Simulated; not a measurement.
# The cost of calculations on CaSiPH5

CaSiPH5 (SMILES P[SiH+][CaH2-]) has 8 atoms, and is taken here as neutral and with spin multiplicity 1. A run at the r²SCAN-D4/def2-SVP level (85 basis functions) finished in 7.8 s, on 1 thread of an AMD EPYC (Zen 3).

Neighbour distances include: Ca–Si 3.00 Å, Si–P 2.26 Å, Ca–H 1.75 to 1.79 Å, P–H 1.40 to 1.41 Å. Single points, run with an electronic-structure code. Hardware for each run: 1 thread of an AMD EPYC (Zen 3).
- r²SCAN-D4 (def2-SVP, 85 functions; no search from other starts): 7.8 s; energy −1310.91559 hartree
- HF (STO-3G, 36 functions): 0.79 s; energy −1295.18713 hartree

No cost ratio is given, since the runs differ in settings.

The r²SCAN-D4/def2-SVP run was launched with `dft run input.yaml --threads 1 --pin off --max-ram 2610MiB --events-out events.jsonl --progress --plain --runs-dir runs`.

Each time is the wall time of a single run on a shared host, where other jobs can slow it. The program was a development build of December 2026, and later builds may differ in speed. Unless noted, its times include a search for a lower state from other starts. The results hold for the settings shown, and need not be converged.
